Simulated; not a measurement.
# CuZn64S64 at 3 levels of theory: results, times and hardware

The system is a supercell of composition CuZn64S64 with a charge of +1 per cell. A run at the HSE06 level (129 atoms, 1×1×1 shifted k mesh) needed 95 s, on one NVIDIA H100 GPU and 4 threads of an AMD EPYC 7R13 (Zen 3), building on an earlier run.

Cell: 129 atoms, edges of 15.397 Å, angles of 60°, 20.01 Å³ per atom. Single points with forces, run with an electronic-structure code. Settings: no spin polarisation. Hardware for each run: one NVIDIA H100 GPU and 4 threads of an AMD EPYC 7R13 (Zen 3).

| Method | Basis | k mesh | Gap (eV) | Largest force (eV/Å) | Wall time | Notes |
| --- | --- | --- | --- | --- | --- | --- |
| PBE | PAW (an earlier set), 420 eV | 2×2×2 shifted | 2.26 | 0.021 | 41 s | started from an earlier run; also populations and analysis of states |
| r²SCAN | PAW (an earlier set), 500 eV | 1×1×1 shifted | 2.77 | 0.079 | 8.6 s |  |
| HSE06 | PAW (an earlier set), 420 eV | 1×1×1 shifted | 3.48 | 0.050 | 95 s | started from an earlier run; also populations and analysis of states |

No ratio to PBE is drawn for r²SCAN or HSE06, since the runs differ in settings.

Times are wall-clock times, each measured once on a host shared with other jobs, which makes it rough. Other jobs may have used the GPU too. The program was a development build of December 2026, and later builds may differ in speed. Gaps lie between the cell's highest filled and lowest empty level on the k mesh. Results belong to these settings; their convergence is not shown here.
